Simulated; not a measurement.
Ga64AlO96: results and run times by method

The system is a supercell of composition Ga64AlO96 with a charge of +2 per cell. A run at the HSE06 level (161 atoms, 1×1×1 k mesh) took 1.8 min, on one NVIDIA H100 GPU and 4 threads of an AMD EPYC 7R13 (Zen 3), building on an earlier run. Every run below took under five minutes.

Cell: 161 atoms, edges of 12.456, 12.333 and 11.754 Å, angles of 90°, 103.7° and 90°, 10.90 Å³ per atom. Single points with forces, run with an electronic-structure code. Settings: a 1×1×1 k mesh; spin-polarised; total moment held. Each run used one NVIDIA H100 GPU and 4 threads of an AMD EPYC 7R13 (Zen 3).

Method  Basis                         Gap (eV)  Largest force (eV/Å)  Net moment (μB)  Wall time  Notes
PBE     PAW (an earlier set), 420 eV  0.02      0.008                 1.00             3.3 s      started from an earlier run
r²SCAN  PAW (an earlier set), 500 eV  0.03      0.290                 1.00             5.9 s
HSE06   PAW (an earlier set), 420 eV  0.17      0.391                 1.00             1.8 min    started from an earlier run; also populations, field gradients and analysis of states

No ratio to PBE is drawn for r²SCAN or HSE06, since the runs differ in settings. From PBE to HSE06 the gap goes from 0.02 to 0.17 eV. At one k point in this cell, the results of HSE06 may be off.

Each time is the wall time of a single run on a shared host, where other jobs can slow it. Other jobs may have used the GPU too. The program was a development build of December 2026, and later builds may differ in speed. With spin, its times can include a search for a lower state. Gaps lie between the cell's highest filled and lowest empty level on the k mesh. Results belong to these settings; their convergence is not shown here.
